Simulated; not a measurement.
Timings for C6H9CrO6: PBE, RPA@PBE and more

C6H9CrO6 has 22 atoms, and is taken here as neutral and with spin multiplicity 2. A run at the RPA@PBE/def2-TZVP level (471 basis functions) finished in 9.5 s, on one NVIDIA H100 GPU and 2 threads of an AMD EPYC 7R13 (Zen 3), building on an earlier run.

Neighbour distances include: Cr–O 2.01 Å, Cr–C 2.36 Å, C–O 1.28 Å, C–C 1.50 Å. Single points, run with an electronic-structure code. Settings: def2-TZVP (471 functions); unrestricted; no search from other starts; started from an earlier run. Hardware for each run: one NVIDIA H100 GPU and 2 threads of an AMD EPYC 7R13 (Zen 3).

Method     Energy (hartree)  Correlation energy (hartree)  Wall time  Notes
PBE-D4     −1729.40303       –                             5.5 s      density fitting
r²SCAN-D4  −1730.01068       –                             8.5 s      density fitting
HF         −1725.40441       –                             3.3 s      density fitting
B3LYP-D4   −1730.41635       –                             6.0 s      density fitting
PBE0-D4    −1729.40351       –                             6.0 s      density fitting
PBE-QIDH   −1729.11088       –                             8.6 s      17 frozen orbitals; density fitting
MP2        −1728.11579       −2.71102                      5.5 s      17 frozen orbitals
RPA@PBE    −1729.43291       −4.30008                      9.5 s      17 frozen orbitals

No ratio to PBE-D4 is drawn for the higher levels, because of different settings or a start from an earlier run. ⟨S²⟩ of the unrestricted determinant reaches 1.76, against 0.75 for a pure spin state.

The RPA@PBE run was launched with:
    dft run in.yaml --threads 2 --pin off --events-out ev --progress --plain --max-ram 22528MiB --backend cuda --devices 0, --max-vram 18GiB

Times are wall-clock times, each measured once on a shared host, where other jobs can slow it. Other jobs may have used the GPU too. The program was a development build of December 2026, and later builds may differ in speed. The results hold for the settings shown, and need not be converged.
